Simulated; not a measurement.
What PBE and CCSDT(Q) cost for GeSiPH

GeSiPH has 4 atoms, and is taken here as neutral and with spin multiplicity 5, which need not be its ground state. A run at the CCSDT(Q)/cc-pVDZ level (68 basis functions) needed 3.8 min, on 1 thread of an Arm Neoverse V2. Every run below took under five minutes.

Neighbour distances: Ge–P 2.21 Å, Ge–Si 2.56 Å, Si–P 2.17 Å, Si–H 1.51 Å. Single points, run with an electronic-structure code. Settings: cc-pVDZ (68 functions). Each one ran with 1 thread of an Arm Neoverse V2.

Method    Energy (hartree)  Correlation energy (hartree)  Wall time  Notes
BLYP      −2708.32137       –                             6.0 s      unrestricted
PBE       −2707.65528       –                             7.0 s      unrestricted
r²SCAN    −2708.21061       –                             17 s       unrestricted
HF        −2705.47003       –                             8.5 s      unrestricted
HSE06     −2707.75052       –                             11 s       unrestricted
PBE0      −2707.76239       –                             10 s       unrestricted
ωB97M-V   −2708.10851       –                             44 s       unrestricted
B2PLYP    −2707.58919       –                             13 s       24 frozen orbitals; unrestricted
MP2       −2705.71245       −0.25138                      13 s       19 frozen orbitals; restricted open-shell
RPA@PBE   −2705.87813       −0.44759                      10 s       24 frozen orbitals; unrestricted
CCSD(T)   −2705.75630       −0.28925                      39 s       24 frozen orbitals; unrestricted
CCSDT(Q)  −2705.75917       −0.29211                      3.8 min    24 frozen orbitals; unrestricted

No ratio to PBE is drawn for the higher levels, because of different settings or searches for a lower state. Some correlated runs don't start from the lowest Hartree–Fock determinant. CCSDT(Q) lies 2.87 millihartree below CCSD(T).

The CCSDT(Q) run was launched with:
    dft run in.yaml --threads 1 --pin off --events-out ev --progress --plain --max-ram 2393MiB

Times are wall-clock times, each measured once on a shared host, where other jobs can slow it. The program was a development build of December 2026, and later builds may differ in speed. Unless noted, its times include a search for a lower state from other starts. Results belong to these settings; their convergence is not shown here.
